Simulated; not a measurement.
GeHS: results and run times by method

GeHS has 3 atoms, and is taken here with a charge of +1 and with spin multiplicity 1. A run at the CCSD(T)/def2-QZVPP level (189 basis functions) took 16 s, on 1 thread of an Arm Neoverse V2.

Neighbour distances: Ge–S 2.21 Å, S–H 1.35 Å. Single points, run with an electronic-structure code. Settings: def2-QZVPP (189 functions). Each one ran with 1 thread of an Arm Neoverse V2.

Method   Energy (hartree)  Correlation energy (hartree)  HOMO–LUMO gap (eV)  Wall time  Notes
BLYP     −2475.66222       –                             –                   2.6 s
PBE      −2475.10598       –                             2.69                2.5 s
B97M-V   −2475.08743       –                             –                   10 s
r²SCAN   −2475.53987       –                             –                   5.5 s
HF       −2473.28963       –                             –                   18 s       unrestricted
B3LYP    −2475.65210       –                             –                   4.0 s
PBE0     −2475.17946       –                             4.60                4.0 s
ωB97M-V  −2475.44536       –                             8.71                11 s
B2PLYP   −2475.05164       –                             –                   9.0 s      19 frozen orbitals
CCSD(T)  −2473.59211       −0.30247                      –                   16 s       19 frozen orbitals

With matching settings and hardware, ωB97M-V took about 4.5 times as long as PBE, B2PLYP about 3.7 times and CCSD(T) about 6.5 times.

The CCSD(T) run was launched with:
    dft run in.yaml --threads 1 --pin off --events-out ev --progress --plain --max-ram 2393MiB

Times are wall-clock times, each measured once on a host shared with other jobs, which makes it rough. The times of the program are those of a development build of December 2026. Unless noted, its times include a search for a lower state from other starts. Results belong to these settings; their convergence is not shown here.
